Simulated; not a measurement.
# Timings for Si2N2H4F2: HF and r²SCAN

Si2N2H4F2 (SMILES N[Si](F)(F)N=[SiH2]) has 10 atoms, and is taken here as neutral and with spin multiplicity 1. A run at the r²SCAN-D4/def2-SVP level (112 basis functions) finished in 4.2 s, on 2 threads of an Intel Xeon at 2.5 GHz (Skylake/Cascade Lake). Every run below took under ten seconds.

Neighbour distances: Si–F 1.60 Å, Si–N 1.61 to 1.71 Å, Si–H 1.46 Å, N–H 1.01 Å. Single points, computed with an electronic-structure code. Hardware for each run: 2 threads of an Intel Xeon at 2.5 GHz (Skylake/Cascade Lake).
- r²SCAN-D4 (def2-SVP, 112 functions; no search from other starts): 4.2 s; energy −890.12051 hartree
- HF (STO-3G, 42 functions): 0.71 s; energy −877.09872 hartree

No ratio is drawn from the two times, since the runs differ in settings.

The r²SCAN-D4/def2-SVP run was launched with `dft run input.yaml --threads 2 --pin off --max-ram 4350MiB --events-out events.jsonl --progress --plain --runs-dir runs`.

Each time is the wall time of a single run on a shared host, where other jobs can slow it. The program was a development build of December 2026, and later builds may differ in speed. Unless noted, its times include a search for a lower state from other starts. The results hold for the settings shown, and need not be converged.
